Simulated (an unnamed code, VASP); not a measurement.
# What PBE and r²SCAN cost for PH4I

The system is a crystal of composition PH4I. A relaxation of cell and atoms at the r²SCAN+rVV10 level (12 atoms, 4×4×6 k mesh) took 73 min in VASP, with 1 MPI rank on an Intel Xeon Platinum 8481C (Sapphire Rapids).

Starting cell: 12 atoms, space group P4/nmm, edges of 6.180, 6.180 and 4.512 Å, angles of 90°, 14.36 Å³ per atom. Relaxation of cell and atoms, run with VASP 6.6.1. Settings: plane waves to 550 eV with PAW (H, I, P); a 4×4×6 k mesh; no spin polarisation. r²SCAN+rVV10 took 73 min with 1 MPI rank on an Intel Xeon Platinum 8481C (Sapphire Rapids). Result: relaxed volume 15.04 Å³/atom, gap 4.26 eV.

The time of r²SCAN+rVV10 includes a first relaxation with PBE, which took 11 min.

Starting cell: 12 atoms, space group P4/nmm, edges of 6.359, 6.359 and 4.653 Å, angles of 90°, 15.68 Å³ per atom. Relaxation of cell and atoms, run with the unnamed code. Settings: plane waves to 420 eV with PAW; a 4×4×6 k mesh; no spin polarisation. PBE result: relaxed volume 16.07 Å³/atom, gap 3.65 eV.

Each step of the r²SCAN+rVV10 run was launched with `mpirun -np 1 vasp_std > vasp.out`.

Times are wall-clock times, each measured once on a shared host, where other jobs can slow it. Gaps are read on the k mesh, which can miss the band edges. Results belong to these settings; their convergence is not shown here.
